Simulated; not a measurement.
# TaAg3Tl3 at 2 levels of theory: results, times and hardware

The system is a crystal of composition TaAg3Tl3. A run at the r²SCAN level (7 atoms, 6×6×8 k mesh) needed 2.0 min, on 1 thread of an Intel Xeon at 2.5 GHz (Skylake/Cascade Lake). Every run below took under ten minutes.

Cell: 7 atoms, space group P-6m2, edges of 6.224, 6.224 and 4.811 Å, angles of 90°, 90° and 120°, 23.05 Å³ per atom. Single points with forces and stress, computed with an electronic-structure code. Settings: a 6×6×8 k mesh; no spin polarisation. Each run used 1 thread of an Intel Xeon at 2.5 GHz (Skylake/Cascade Lake).
- PBE (plane waves to 420 eV with PAW; also bands on a path, DOS, Bader charges, populations and fields on a grid): 5.6 min; no gap, pressure 0.0 GPa, largest force 0.001 eV/Å
- r²SCAN (plane waves to 500 eV with PAW): 2.0 min; no gap, pressure −2.4 GPa, largest force 0.080 eV/Å

No ratio is drawn from the two times, since the runs differ in settings.

The r²SCAN run was launched with `dft run input.yaml --threads 1 --pin off --max-ram 2560MiB --backend cpu --events-out ev --progress --plain --runs-dir out`.

Times are wall-clock times, each measured once on a shared host, where other jobs can slow it. The times of the program are those of a development build of December 2026. The results hold for the settings shown, and need not be converged.
